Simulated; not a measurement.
# The cost of calculations on SiNH2OCl3

SiNH2OCl3 (SMILES NO[Si](Cl)(Cl)Cl) has 8 atoms, and is taken here as neutral and with spin multiplicity 1. A run at the CCSD(T)/def2-SVP level (110 basis functions) took 6.0 s, on 2 threads of an Intel Xeon 6975P-C (Granite Rapids). Every run below took under ten seconds.

Neighbour distances: Si–Cl 2.04 Å, Si–O 1.66 Å, N–O 1.45 Å, N–H 1.02 Å. Single points, run with an electronic-structure code. Each run used 2 threads of an Intel Xeon 6975P-C (Granite Rapids).
- PBE0 (def2-SVPD, 164 functions; also forces): 3.9 s; energy −1800.10385 hartree, HOMO–LUMO gap 7.87 eV, dipole 2.51 D
- MP2 (def2-TZVPP, 258 functions; 22 frozen orbitals): 4.8 s; energy −1799.28878 hartree, correlation energy −1.12647 hartree
- CCSD(T) (def2-SVP, 110 functions; 22 frozen orbitals): 6.0 s; energy −1798.32478 hartree, correlation energy −0.91109 hartree

No ratio to PBE0/def2-SVPD is drawn for MP2/def2-TZVPP or CCSD(T)/def2-SVP, since the runs differ in settings.

Another geometry was used too. Neighbour distances: Si–Cl 2.00 to 2.02 Å, Si–O 1.63 Å, N–O 1.42 Å, N–H 1.02 Å. Single point, computed with an electronic-structure code. Settings: def2-SVP (110 functions); no search from other starts. r²SCAN-D4 took 1.1 s on 2 threads of an Intel Xeon 6975P-C (Granite Rapids). Result: energy −1800.59884 hartree, HOMO–LUMO gap 5.85 eV.

The CCSD(T)/def2-SVP run was launched with `dft run input.yaml --threads 2 --pin off --max-ram 4350MiB --events-out events.jsonl --progress --plain --runs-dir runs`.

Times are wall-clock times, each measured once on a host shared with other jobs, which makes it rough. The program was a development build of December 2026, and later builds may differ in speed. Unless noted, its times include a search for a lower state from other starts. Results belong to these settings; their convergence is not shown here.
